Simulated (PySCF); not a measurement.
# Timings for C9H7P: WP04 and PBE0

C9H7P (SMILES c1ccc2cpccc2c1) has 17 atoms, and is taken here as neutral and with spin multiplicity 1. An NMR calculation at the PBE0/pcSseg-1 level (212 basis functions) took 40 s in PySCF, on 1 thread of an Arm Neoverse V1. Every run below took under a minute.

Neighbour distances: C–P 1.71 to 1.76 Å, C–C 1.37 to 1.43 Å, C–H 1.09 to 1.10 Å. NMR calculations, run with PySCF 2.14.0 (with in-house routines). Settings: pcSseg-1 (212 functions); density fitting. Each one ran with 1 thread of an Arm Neoverse V1.
- PBE0 (also field gradients and a triplet excitation): 40 s; mean C shielding 42.5 ppm, mean H shielding 22.95 ppm, HOMO–LUMO gap 4.68 eV
- WP04: 35 s; mean C shielding 30.4 ppm, mean H shielding 23.60 ppm, HOMO–LUMO gap 3.84 eV

No cost ratio is given, since the runs differ in settings.

Each time is the wall time of a single run on a shared host, where other jobs can slow it. The results hold for the settings shown, and need not be converged.
